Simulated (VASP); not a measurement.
# The cost of calculations on KTl3In3

The system is a crystal of composition KTl3In3. A run at the r²SCAN level (7 atoms, 6×6×6 k mesh) took 23 min in VASP, with 1 MPI rank on an AMD EPYC (Zen 5).

Cell: 7 atoms, space group P6/mmm, edges of 6.522, 6.522 and 6.269 Å, angles of 90°, 90° and 120°, 32.99 Å³ per atom. Single points with forces and stress, run with VASP 6.6.1. Settings: a 6×6×6 k mesh; no spin polarisation.

| Method | Basis | Gap (eV) | Pressure (GPa) | Wall time | Hardware | Notes |
| --- | --- | --- | --- | --- | --- | --- |
| PBE | PAW (In_d, K_sv, Tl_d), 500 eV | none | 0.0 | 4.0 min | 1 MPI rank, Intel Xeon | also fields on a grid |
| r²SCAN | PAW (In_d, K_sv, Tl_d), 550 eV | none | −1.2 | 23 min | 1 MPI rank, AMD EPYC (Zen 5) |  |

No ratio is drawn from the two times, since the runs differ in hardware and settings. The time of r²SCAN includes a first step with PBE, which took 4.8 min.

Each step of the r²SCAN run was launched with `mpirun -np 1 vasp_std > vasp.out`.

Each time is the wall time of a single run on a host shared with other jobs, which makes it rough. The results hold for the settings shown, and need not be converged.
